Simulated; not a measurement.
# The cost of calculations on C24H10N8S8

C24H10N8S8 has 50 atoms, and is taken here with a charge of −1 and with spin multiplicity 2. A run at the PBE0-D4/def2-SVP level (642 basis functions) needed 21 s, on one NVIDIA H100 GPU and 2 threads of an AMD EPYC 7R13 (Zen 3). Every run below took under a minute.

Neighbour distances: C–S 1.73 to 1.77 Å, C–N 1.31 to 1.36 Å, C–C 1.38 to 1.45 Å, C–H 1.10 Å. Single points, computed with an electronic-structure code. Settings: def2-SVP (642 functions); unrestricted; no search from other starts; density fitting. Each run used one NVIDIA H100 GPU and 2 threads of an AMD EPYC 7R13 (Zen 3).

| Method | Energy (hartree) | Wall time | Notes |
| --- | --- | --- | --- |
| PBE-D4 | −4539.43409 | 14 s | started from an earlier run |
| PBE0-D4 | −4539.66700 | 21 s |  |

No ratio is drawn from the two times, since the runs differ in settings.

The PBE0-D4 run was launched with `dft run in.yaml --threads 2 --pin off --events-out ev --progress --plain --max-ram 32768MiB --backend cuda --devices 0, --max-vram 18GiB`.

Times are wall-clock times, each measured once on a host shared with other jobs, which makes it rough. Other jobs may have used the GPU too. The program was a development build of December 2026, and later builds may differ in speed. Results belong to these settings; their convergence is not shown here.
